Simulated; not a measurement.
# Timings for Cd2ZnSe2S: PBE and HSE06

The system is a crystal of composition Cd2ZnSe2S. A run at the HSE06 level (6 atoms, 6×6×6 k mesh) finished in 19 min, on 4 threads of an Intel Xeon 6975P-C (Granite Rapids).

Cell: 6 atoms, space group R3m, edges of 10.644 Å, angles of 22.8°, 26.40 Å³ per atom. Single points with forces and stress, run with an electronic-structure code. Settings: plane waves to 420 eV with PAW; a 6×6×6 k mesh; no spin polarisation. Hardware for each run: 4 threads of an Intel Xeon 6975P-C (Granite Rapids).
- PBE: 3.5 s; gap 0.67 eV, pressure 0.0 GPa, largest force 0.001 eV/Å
- HSE06 (also bands on a path, DOS, populations and fields on a grid): 19 min; gap 1.65 eV, pressure −1.2 GPa, largest force 0.069 eV/Å

No ratio is drawn from the two times, since the runs differ in settings. The gap is 0.98 eV wider with HSE06 than with PBE.

The HSE06 run was launched with `dft run input.yaml --threads 4 --pin off --max-ram 8192MiB --backend cpu --events-out ev --progress --plain --runs-dir out`.

Each time is the wall time of a single run on a host shared with other jobs, which makes it rough. The program was a development build of December 2026, and later builds may differ in speed. Gaps are read on the k mesh, which can miss the band edges. The results hold for the settings shown, and need not be converged.
